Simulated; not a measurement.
# The cost of calculations on C6H9ClS

C6H9ClS (SMILES SC1CCC(=CCl)C1) has 17 atoms, and is taken here as neutral and with spin multiplicity 1. A run at the CCSD(T)/def2-SVP level (165 basis functions) finished in 54 s, on 4 threads of an Arm Neoverse V2. Every run below took under a minute.

Neighbour distances include: C–Cl 1.75 Å, C–S 1.83 Å, C–C 1.33 to 1.54 Å, S–H 1.35 Å. Single points, run with an electronic-structure code. Hardware for each run: 4 threads of an Arm Neoverse V2.
- MP2 (def2-TZVPP, 396 functions; 16 frozen orbitals): 18 s; energy −1090.92868 hartree, correlation energy −1.36312 hartree
- CCSD(T) (def2-SVP, 165 functions; 16 frozen orbitals): 54 s; energy −1090.22788 hartree, correlation energy −1.21154 hartree

No ratio is drawn from the two times, since the runs differ in settings.

Another geometry was used too. Neighbour distances include: C–Cl 1.73 Å, C–S 1.82 Å, C–C 1.32 to 1.53 Å, S–H 1.33 Å. Single point, computed with an electronic-structure code. Settings: def2-SVP (165 functions); no search from other starts. r²SCAN-D4 took 2.4 s on 4 threads of an Arm Neoverse V2. Result: energy −1091.79636 hartree.

The CCSD(T)/def2-SVP run was launched with `dft run input.yaml --threads 4 --pin off --max-ram 7830MiB --events-out events.jsonl --progress --plain --runs-dir runs`.

Each time is the wall time of a single run on a shared host, where other jobs can slow it. The times of the program are those of a development build of December 2026. Unless noted, its times include a search for a lower state from other starts. The results hold for the settings shown, and need not be converged.
